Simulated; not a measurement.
# How long does CCSD(T) take for Ag2H3?

Ag2H3 has 5 atoms, and is taken here with a charge of −1 and with spin multiplicity 1. A run at the CCSD(T)/def2-TZVPPD level (163 basis functions) finished in 76 s, on 4 threads of an Arm Neoverse V1, building on an earlier run.

Neighbour distances: Ag–Ag 2.83 Å, Ag–H 1.65 to 1.76 Å. Single points, run with an electronic-structure code. Settings: core potential; started from an earlier run. Each one ran with 4 threads of an Arm Neoverse V1.

| Method | Basis | Energy (hartree) | Correlation energy (hartree) | HOMO–LUMO gap (eV) | Wall time | Notes |
| --- | --- | --- | --- | --- | --- | --- |
| LDA | def2-TZVPD (107 functions) | −295.31257 | – | 3.86 | 0.50 s | no search from other starts |
| revPBE-D4 | def2-TZVPD (107 functions) | −295.97390 | – | 3.83 | 0.80 s | no search from other starts |
| r²SCAN-D4 | def2-TZVPD (107 functions) | −295.94292 | – | 4.30 | 1.7 s | no search from other starts |
| LC-ωPBE | def2-TZVPD (107 functions) | −295.88263 | – | 9.45 | 1.0 s | no search from other starts |
| PBE0-D4 | def2-TZVPD (107 functions) | −295.82228 | – | 5.41 | 1.4 s |  |
| r²SCANh-D4 | def2-TZVPD (107 functions) | −295.90654 | – | 4.88 | 1.8 s | no search from other starts |
| PBE-QIDH | def2-TZVPD (107 functions) | −295.55933 | – | – | 1.8 s | no frozen orbitals; no search from other starts |
| MP2 | def2-TZVPD (107 functions) | −295.02380 | −1.06060 | – | 0.65 s | no frozen orbitals; no search from other starts |
| RPA@PBE | def2-TZVPD (107 functions) | −295.32890 | −1.41564 | – | 1.7 s | no frozen orbitals; no search from other starts |
| CCSD(T) | def2-TZVPPD (163 functions) | −295.41333 | −1.44815 | – | 76 s | no frozen orbitals; no search from other starts |

No ratio to LDA/def2-TZVPD is drawn for the higher levels, because of different settings or a start from an earlier run.

The CCSD(T)/def2-TZVPPD run was launched with `dft run in.yaml --threads 4 --pin off --events-out ev --progress --plain --max-ram 3916MiB`.

Each time is the wall time of a single run on a shared host, where other jobs can slow it. The program was a development build of December 2026, and later builds may differ in speed. Unless noted, its times include a search for a lower state from other starts. Results belong to these settings; their convergence is not shown here.
